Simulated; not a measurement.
# CH3OSi: results and run times by method

CH3OSi has 6 atoms, and is taken here with a charge of +1 and with spin multiplicity 1. A run at the CCSD(T)/def2-TZVPP level (146 basis functions) took 9.5 s, on 2 threads of an Arm Neoverse V2.

Neighbour distances: Si–C 2.00 Å, C–O 1.11 Å, Si–H 1.51 Å. No bond of normal length joins CHOSi, H and H, which come within 0.82 Å. Single points, computed with an electronic-structure code. Settings: def2-TZVPP (146 functions). Each one ran with 2 threads of an Arm Neoverse V2.
- PBE-D4: 1.0 s; energy −404.02891 hartree
- r²SCAN-D4: 2.2 s; energy −404.20950 hartree
- B3LYP-D4: 1.2 s; energy −404.32942 hartree
- PBE0-D4: 1.3 s; energy −404.04778 hartree, HOMO–LUMO gap 5.66 eV
- ωB97M-V: 4.2 s; energy −404.24430 hartree
- CCSD(T) (7 frozen orbitals): 9.5 s; energy −403.64288 hartree, correlation energy −0.53645 hartree

On like hardware and at like settings, r²SCAN-D4 took about 2.2 times as long as PBE-D4, ωB97M-V about 4.2 times and CCSD(T) about 9.4 times.

The CCSD(T) run was launched with `dft run in.yaml --threads 2 --pin off --events-out ev --progress --plain --max-ram 4352MiB`.

Times are wall-clock times, each measured once on a host shared with other jobs, which makes it rough. The times of the program are those of a development build of December 2026. Unless noted, its times include a search for a lower state from other starts. The results hold for the settings shown, and need not be converged.
